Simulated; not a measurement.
The cost of calculations on C2H5CuO

C2H5CuO has 9 atoms, and is taken here as neutral and with spin multiplicity 3, which need not be its ground state. A run at the PBE0-D4/def2-TZVP level (168 basis functions) finished in 18 s, on 4 threads of an Arm Neoverse N1. Every run below took under a minute.

Neighbour distances include: Cu–O 1.77 Å, Cu–C 2.02 Å, C–C 1.38 Å, O–H 0.96 Å. Single points, run with an electronic-structure code. Settings: def2-TZVP (168 functions); unrestricted; no search from other starts. Hardware for each run: 4 threads of an Arm Neoverse N1.

Method     Energy (hartree)  Wall time  Notes
PBE-D4     −1794.49066       9.5 s      started from an earlier run
r²SCAN-D4  −1794.82475       28 s       started from an earlier run
PBE0-D4    −1794.49425       18 s

No ratio to PBE-D4 is drawn for r²SCAN-D4 or PBE0-D4, because of different settings or a start from an earlier run.

The PBE0-D4 run was launched with:
    dft run in.yaml --threads 4 --pin off --events-out ev --progress --plain --max-ram 3916MiB

Times are wall-clock times, each measured once on a host shared with other jobs, which makes it rough. The program was a development build of December 2026, and later builds may differ in speed. Results belong to these settings; their convergence is not shown here.
